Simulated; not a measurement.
# How long does r²SCAN take for Ca2SnS4?

The system is a crystal of composition Ca2SnS4. A run at the r²SCAN level (14 atoms, 4×3×7 k mesh) finished in 3.4 min, on 1 thread of an Arm Neoverse N1. Every run below took under five minutes.

Cell: 14 atoms, space group Pbam, edges of 7.085, 11.519 and 3.976 Å, angles of 90°, 23.18 Å³ per atom. Single points with forces, stress, populations and field gradients, computed with an electronic-structure code. Settings: a 4×3×7 k mesh; no spin polarisation. Each one ran with 1 thread of an Arm Neoverse N1.

| Method | Basis | Gap (eV) | Pressure (GPa) | Largest force (eV/Å) | Wall time | Notes |
| --- | --- | --- | --- | --- | --- | --- |
| PBE | PAW, 420 eV | 0.88 | 0.2 | 0.072 | 1.8 min | also fields on a grid |
| r²SCAN | PAW, 500 eV | 1.16 | −1.1 | 0.167 | 3.4 min |  |

No ratio is drawn from the two times, since the runs differ in settings.

The r²SCAN run was launched with `dft run input.yaml --threads 1 --pin off --max-ram 2560MiB --backend cpu --events-out ev --progress --plain --runs-dir out`.

Times are wall-clock times, each measured once on a host shared with other jobs, which makes it rough. The times of the program are those of a development build of December 2026. Gaps are read on the k mesh, which can miss the band edges. The results hold for the settings shown, and need not be converged.
